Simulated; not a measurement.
C3H3In: results and run times by method

C3H3In (SMILES CC#[C][In]) has 7 atoms, and is taken here as neutral and with spin multiplicity 1. A run at the CCSD(T)/def2-TZVP level (161 basis functions) needed 13 s, on 2 threads of an AMD EPYC 9B45 (Zen 5). Every run below took under a minute.

Neighbour distances: In–C 2.21 Å, C–C 1.23 to 1.45 Å, C–H 1.10 Å. Single points, run with an electronic-structure code. Settings: core potential. Hardware for each run: 2 threads of an AMD EPYC 9B45 (Zen 5).

Method   Basis                       Energy (hartree)  Correlation energy (hartree)  HOMO–LUMO gap (eV)  Dipole (D)  Wall time  Notes
PBE0     def2-TZVPD (194 functions)  −306.10396        –                             4.85                0.16        2.0 s      also forces
CCSD(T)  def2-TZVP (161 functions)   −305.33768        −0.77533                      –                   –           13 s       7 frozen orbitals

No ratio is drawn from the two times, since the runs differ in settings.

Another geometry was used too. Neighbour distances: In–C 2.25 Å, C–C 1.22 to 1.46 Å, C–H 1.09 Å. Single point, run with an electronic-structure code. Settings: def2-SVP (83 functions); no search from other starts; core potential. r²SCAN-D4 took 0.46 s on 2 threads of an AMD EPYC 9B45 (Zen 5). Result: energy −306.10921 hartree.

The CCSD(T)/def2-TZVP run was launched with:
    dft run input.yaml --threads 2 --pin off --max-ram 4350MiB --events-out events.jsonl --progress --plain --runs-dir runs

Times are wall-clock times, each measured once on a shared host, where other jobs can slow it. The program was a development build of December 2026, and later builds may differ in speed. Unless noted, its times include a search for a lower state from other starts. The results hold for the settings shown, and need not be converged.
